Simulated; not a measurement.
# What PBE and PBE0 cost for Ga11AsO18

The system is a supercell of composition Ga11AsO18. A run at the PBE0 level (30 atoms, 1×1×1 shifted k mesh) took 9.8 s, on one NVIDIA H100 GPU and 2 threads of an AMD EPYC 7R13 (Zen 3), building on an earlier run. Every run below took under ten seconds.

Cell: 30 atoms, edges of 9.250, 5.877 and 6.416 Å, angles of 103.3°, 103.9° and 90°, 10.96 Å³ per atom. Single points with forces, run with an electronic-structure code. Settings: plane waves to 420 eV with PAW (an earlier set); a 1×1×1 shifted k mesh; no spin polarisation. Each one ran with one NVIDIA H100 GPU and 2 threads of an AMD EPYC 7R13 (Zen 3).

| Method | Gap (eV) | Largest force (eV/Å) | Wall time | Notes |
| --- | --- | --- | --- | --- |
| PBE | 1.96 | 1.932 | 3.3 s |  |
| PBE0 | 3.88 | 2.243 | 9.8 s | started from an earlier run |

No cost ratio is given, since the runs differ in settings. The gap is 1.92 eV wider with PBE0 than with PBE. At one k point in this cell, the results of PBE0 may be off. The forces show that the atoms are well away from equilibrium.

Each time is the wall time of a single run on a shared host, where other jobs can slow it. Other jobs may have used the GPU too. The program was a development build of December 2026, and later builds may differ in speed. Gaps lie between the cell's highest filled and lowest empty level on the k mesh. The 1×1×1 mesh is coarse, and a denser one would cost more. Results belong to these settings; their convergence is not shown here.
